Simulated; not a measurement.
The cost of calculations on C3H7OSb

C3H7OSb (SMILES [CH3][SbH][C](C)=O) has 12 atoms, and is taken here as neutral and with spin multiplicity 1. A run at the CCSD(T)/def2-TZVPP level (272 basis functions) finished in 7.9 min, on 4 threads of an Arm Neoverse V1.

Neighbour distances include: C–Sb 2.15 to 2.24 Å, C–O 1.20 Å, C–C 1.50 Å, Sb–H 1.71 Å. Single points, run with an electronic-structure code. Settings: core potential. Each run used 4 threads of an Arm Neoverse V1.

Method     Basis                       Energy (hartree)  Correlation energy (hartree)  HOMO–LUMO gap (eV)  Dipole (D)  Wall time  Notes
PBE-D4     def2-TZVPP (272 functions)  −433.83341        –                             3.25                1.51        3.9 s      also forces
r²SCAN-D4  def2-TZVPP (272 functions)  −434.05553        –                             3.69                1.56        7.5 s      also forces
B3LYP-D4   def2-TZVPP (272 functions)  −434.17443        –                             5.08                1.71        8.0 s      also forces
PBE0-D4    def2-TZVPP (272 functions)  −433.85428        –                             5.51                –           5.5 s
ωB97X-V    def2-TZVPP (272 functions)  −433.98724        –                             9.83                –           12 s
B2PLYP     def2-TZVPP (272 functions)  −433.69828        –                             –                   –           11 s       8 frozen orbitals
MP2        def2-QZVPP (520 functions)  −433.25274        −1.38829                      –                   –           56 s       8 frozen orbitals
CCSD(T)    def2-TZVPP (272 functions)  −433.02091        −1.16735                      –                   –           7.9 min    8 frozen orbitals

At the same numerical settings on the same kind of machine, r²SCAN-D4/def2-TZVPP took about 1.9 times as long as PBE-D4/def2-TZVPP, and B3LYP-D4/def2-TZVPP about 2.1 times. No ratio to PBE-D4/def2-TZVPP is drawn for the other higher levels, since the runs differ in settings.

The CCSD(T)/def2-TZVPP run was launched with:
    dft run in.yaml --threads 4 --pin off --events-out ev --progress --plain --max-ram 10444MiB

Times are wall-clock times, each measured once on a host shared with other jobs, which makes it rough. The times of the program are those of a development build of December 2026. Unless noted, its times include a search for a lower state from other starts. The results hold for the settings shown, and need not be converged.
